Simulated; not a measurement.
The cost of calculations on C2H3NS

C2H3NS (SMILES C=NC=S) has 7 atoms, and is taken here as neutral and with spin multiplicity 1. A run at the MP2/def2-TZVP level finished in 4.6 s, on 1 thread of an Intel Xeon 6975P-C (Granite Rapids). Every run below took under five minutes.

Neighbour distances at the start: C–S 1.65 Å, C–N 1.27 to 1.36 Å, C–H 1.11 Å. Geometry optimisation, run with an electronic-structure code. Settings: def2-TZVP. PBE0-D4 took 2.2 min on 1 thread of an Arm Neoverse N1. Result: energy −530.67877 hartree, dipole 2.92 D.

Another geometry was used too. Neighbour distances: C–S 1.62 Å, C–N 1.27 to 1.38 Å, C–H 1.09 Å. Single point with forces, computed with an electronic-structure code. Settings: def2-TZVP. MP2 took 4.6 s on 1 thread of an Intel Xeon 6975P-C (Granite Rapids). Result: energy −530.11814 hartree, correlation energy −0.67374 hartree.

The MP2 run was launched with:
    dft run input.yaml --threads 1 --pin off --max-ram 2560MiB --backend cpu --events-out ev --progress --plain --runs-dir out

Times are wall-clock times, each measured once on a shared host, where other jobs can slow it. The times of the program are those of a development build of December 2026. Unless noted, its times include a search for a lower state from other starts. Results belong to these settings; their convergence is not shown here.
